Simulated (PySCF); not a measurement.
# C13H13Yb: results and run times by method

C13H13Yb has 27 atoms, and is taken here as neutral and with spin multiplicity 1. A run at the CAM-B3LYP level (280 basis functions) needed 35 s in PySCF, on 8 threads of an Arm Neoverse V2, building on an earlier run.

Neighbour distances: Yb–C 2.51 to 2.61 Å, C–C 1.42 Å, C–H 1.09 Å. Single points with forces, run with PySCF 2.14.0. Settings: Yb lcecp-1-SVP with ECP59, C def2-SVP, H def2-SVP (280 functions); density fitting; 13 f electrons in the core, outside the multiplicity; started from an earlier run. Each run used 8 threads of an Arm Neoverse V2.
- BLYP: 23 s; energy −542.01920 hartree, HOMO–LUMO gap 3.70 eV, dipole 1.10 D
- M06-L: 35 s; energy −542.26979 hartree, HOMO–LUMO gap 4.02 eV, dipole 1.27 D
- r²SCAN: 31 s; energy −542.04858 hartree, HOMO–LUMO gap 4.13 eV, dipole 1.31 D
- CAM-B3LYP: 35 s; energy −541.97765 hartree, HOMO–LUMO gap 7.48 eV, dipole 1.34 D

No ratio to BLYP is drawn for M06-L, r²SCAN or CAM-B3LYP, because of a start from an earlier run.

The CAM-B3LYP run was launched with `OMP_NUM_THREADS=8 python run.py`.

Each time is the wall time of a single run on a host shared with other jobs, which makes it rough. Results belong to these settings; their convergence is not shown here.
